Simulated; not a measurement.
# Timings for In7: PBE, PBE0 and more

In7 has 7 atoms, and is taken here with a charge of +1 and with spin multiplicity 3, which need not be its ground state. A run at the PBE0-D4/def2-SVP level (182 basis functions) took 9.5 s, on 4 threads of an AMD EPYC 9R45 (Zen 5). Every run below took under a minute.

Neighbour distances: In–In 2.94 to 3.22 Å. Single points, run with an electronic-structure code. Settings: def2-SVP (182 functions); unrestricted; no search from other starts; core potential. Hardware for each run: 4 threads of an AMD EPYC 9R45 (Zen 5).

| Method | Energy (hartree) | Wall time | Notes |
| --- | --- | --- | --- |
| PBE-D4 | −1330.98073 | 3.3 s | started from an earlier run |
| r²SCAN-D4 | −1331.41909 | 10 s | started from an earlier run |
| PBE0-D4 | −1330.94252 | 9.5 s |  |

No ratio to PBE-D4 is drawn for r²SCAN-D4 or PBE0-D4, because of different settings or a start from an earlier run.

The PBE0-D4 run was launched with `dft run in.yaml --threads 4 --pin off --events-out ev --progress --plain --max-ram 4787MiB`.

Each time is the wall time of a single run on a shared host, where other jobs can slow it. The times of the program are those of a development build of December 2026. Results belong to these settings; their convergence is not shown here.
